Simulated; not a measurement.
# How long does CCSD(T) take for C4HFN2S?

C4HFN2S (SMILES N#Cc1csnc1F) has 9 atoms, and is taken here as neutral and with spin multiplicity 1. A run at the CCSD(T)/def2-SVP level (121 basis functions) took 21 s, on 2 threads of an Intel Xeon at 2.7 GHz. Every run below took under a minute.

Neighbour distances include: N–S 1.66 Å, C–S 1.71 Å, C–F 1.32 Å, C–N 1.17 to 1.30 Å. Single points, run with an electronic-structure code. Each run used 2 threads of an Intel Xeon at 2.7 GHz.
- MP2 (def2-TZVPP, 273 functions; 12 frozen orbitals): 12 s; energy −759.44332 hartree, correlation energy −1.40954 hartree
- CCSD(T) (def2-SVP, 121 functions; 12 frozen orbitals): 21 s; energy −758.66299 hartree, correlation energy −1.20203 hartree

No cost ratio is given, since the runs differ in settings.

Another geometry was used too. Neighbour distances include: N–S 1.62 Å, C–S 1.71 Å, C–F 1.32 Å, C–N 1.15 to 1.30 Å. Single point, computed with an electronic-structure code. Settings: def2-SVP (121 functions); no search from other starts. r²SCAN-D4 took 2.4 s on 2 threads of an Intel Xeon at 2.7 GHz. Result: energy −759.91221 hartree.

The CCSD(T)/def2-SVP run was launched with `dft run input.yaml --threads 2 --pin off --max-ram 4350MiB --events-out events.jsonl --progress --plain --runs-dir runs`.

Each time is the wall time of a single run on a host shared with other jobs, which makes it rough. The times of the program are those of a development build of December 2026. Unless noted, its times include a search for a lower state from other starts. The results hold for the settings shown, and need not be converged.
